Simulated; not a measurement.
# C2HFMg2: results and run times by method

C2HFMg2 has 6 atoms, and is taken here as neutral and with spin multiplicity 3, which need not be its ground state. A run at the PBE0/def2-TZVPD level (193 basis functions) took 21 s, on 1 thread of an Arm Neoverse V1.

Neighbour distances include: Mg–Mg 2.94 Å, Mg–F 1.86 to 1.99 Å, Mg–C 2.03 Å, C–C 1.22 Å. Single point, computed with an electronic-structure code. Settings: def2-TZVPD (193 functions); unrestricted. PBE0 took 21 s on 1 thread of an Arm Neoverse V1. Result: energy −576.45038 hartree.

Another geometry was used too. Neighbour distances include: Mg–Mg 2.53 Å, Mg–F 1.84 to 1.92 Å, Mg–C 2.04 Å, C–C 1.21 Å. Single point, computed with an electronic-structure code. Settings: def2-SVP (83 functions); unrestricted; no search from other starts. r²SCAN-D4 took 6.6 s on 1 thread of an Arm Neoverse V1. Result: energy −576.34592 hartree.

The PBE0/def2-TZVPD run was launched with `dft run input.yaml --threads 1 --pin off --max-ram 2610MiB --events-out events.jsonl --progress --plain --runs-dir runs`.

Each time is the wall time of a single run on a host shared with other jobs, which makes it rough. The times of the program are those of a development build of December 2026. Unless noted, its times include a search for a lower state from other starts. The results hold for the settings shown, and need not be converged.
